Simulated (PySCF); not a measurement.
# C2H11AsSi2: results and run times by method

C2H11AsSi2 (SMILES CC[SiH2][AsH][SiH3]) has 16 atoms, and is taken here as neutral and with spin multiplicity 1. An NMR calculation at the PBE0/pcSseg-1 level (178 basis functions) needed 23 s in PySCF, on 1 thread of an Arm Neoverse V1. Every run below took under a minute.

Neighbour distances include: Si–As 2.32 Å, Si–C 1.91 Å, C–C 1.52 Å, As–H 1.50 Å. NMR calculations with field gradients, run with PySCF 2.14.0 (with in-house routines). Settings: pcSseg-1 (178 functions); density fitting. Hardware for each run: 1 thread of an Arm Neoverse V1.
- BHandHLYP (also fields on a grid): 31 s; mean C shielding 177.5 ppm, mean H shielding 29.48 ppm, HOMO–LUMO gap 9.13 eV
- PBE0: 23 s; mean C shielding 177.7 ppm, mean H shielding 29.18 ppm, HOMO–LUMO gap 7.29 eV

No ratio is drawn from the two times, since the runs differ in settings.

Times are wall-clock times, each measured once on a host shared with other jobs, which makes it rough. The results hold for the settings shown, and need not be converged.
